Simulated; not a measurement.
# What HF and r²SCAN cost for CHGaGeO

CHGaGeO (SMILES [CH]1=[Ge]2[O][Ga]12) has 5 atoms, and is taken here as neutral and with spin multiplicity 3, which need not be its ground state. A run at the r²SCAN-D4/def2-SVP level (97 basis functions) finished in 3.3 s, on 2 threads of an Arm Neoverse V2.

Neighbour distances include: Ga–Ge 2.95 Å, Ge–O 1.71 Å, Ga–O 1.95 Å, Ge–C 2.01 Å. Single points, run with an electronic-structure code. Settings: unrestricted. Hardware for each run: 2 threads of an Arm Neoverse V2.

| Method | Basis | Energy (hartree) | Wall time | Notes |
| --- | --- | --- | --- | --- |
| r²SCAN-D4 | def2-SVP (97 functions) | −4115.05540 | 3.3 s | no search from other starts |
| HF | STO-3G (47 functions) | −4064.48704 | 9.3 s |  |

No ratio is drawn from the two times, since the runs differ in settings. ⟨S²⟩ of the unrestricted determinant reaches 2.27, against 2.00 for a pure spin state.

The r²SCAN-D4/def2-SVP run was launched with `dft run input.yaml --threads 2 --pin off --max-ram 4350MiB --events-out events.jsonl --progress --plain --runs-dir runs`.

Each time is the wall time of a single run on a host shared with other jobs, which makes it rough. The times of the program are those of a development build of December 2026. Unless noted, its times include a search for a lower state from other starts. Results belong to these settings; their convergence is not shown here.
